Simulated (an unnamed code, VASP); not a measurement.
# NbHg2N3: results and run times by method

The system is a crystal of composition NbHg2N3. A relaxation of cell and atoms at the r²SCAN+rVV10 level (6 atoms, 12×12×4 k mesh) took 2.3 min in the unnamed code, on 2 threads of an AMD EPYC 7R13 (Zen 3).

Starting cell: 6 atoms, space group P3m1, edges of 3.541, 3.541 and 8.772 Å, angles of 90°, 90° and 120°, 15.87 Å³ per atom. Relaxation of cell and atoms, computed with the unnamed code. Further output: fields on a grid. Settings: plane waves to 500 eV with PAW; a 12×12×4 k mesh; no spin polarisation. r²SCAN+rVV10 took 2.3 min on 2 threads of an AMD EPYC 7R13 (Zen 3). Result: relaxed volume 16.04 Å³/atom, no gap.

The cell is the same as at the start above. Single point with forces and stress, run with VASP 6.6.1. Settings: plane waves to 600 eV with PAW (Hg, N, Nb_sv); a 6×6×2 k mesh; no spin polarisation; PBEsol. Result: no gap, pressure 0.8 GPa, largest force 0.097 eV/Å.

The r²SCAN+rVV10 run was launched with `dft run input.yaml --threads 2 --pin off --max-ram 20275MiB --backend cpu --events-out ev --progress --plain --runs-dir out`.

Times are wall-clock times, each measured once on a shared host, where other jobs can slow it. The unnamed code was a development build of December 2026, and later builds may differ in speed. Results belong to these settings; their convergence is not shown here.
